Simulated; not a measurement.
# The cost of calculations on BSiNH5F

BSiNH5F has 9 atoms, and is taken here with a charge of −1 and with spin multiplicity 2. A run at the PBE0-D3(BJ)/6-31G* level (70 basis functions) took 1.0 s, on 2 threads of an Intel Xeon Platinum 8488C (Sapphire Rapids).

Neighbour distances include: Si–F 1.61 Å, Si–N 1.70 Å, B–Si 2.01 Å, Si–H 1.48 Å. Single point with forces, run with an electronic-structure code. Settings: def2-mTZVP (94 functions); unrestricted. CAM-B3LYP took 9.0 s on 2 threads of an Intel Xeon Platinum 8488C (Sapphire Rapids). Result: energy −472.02105 hartree.

Another geometry was used too. Neighbour distances include: Si–F 1.69 Å, Si–N 1.79 Å, B–Si 2.11 Å, Si–H 1.56 Å. The geometry need not be a minimum. Single point, run with an electronic-structure code. Settings: 6-31G* (70 functions); unrestricted; density fitting. PBE0-D3(BJ) took 1.0 s on 2 threads of an Intel Xeon Platinum 8488C (Sapphire Rapids). Result: energy −471.64339 hartree.

The PBE0-D3(BJ)/6-31G* run was launched with `dft run in.yaml --threads 2 --pin off --events-out ev --progress --plain --max-ram 4352MiB`.

Each time is the wall time of a single run on a shared host, where other jobs can slow it. The program was a development build of December 2026, and later builds may differ in speed. Unless noted, its times include a search for a lower state from other starts. Results belong to these settings; their convergence is not shown here.
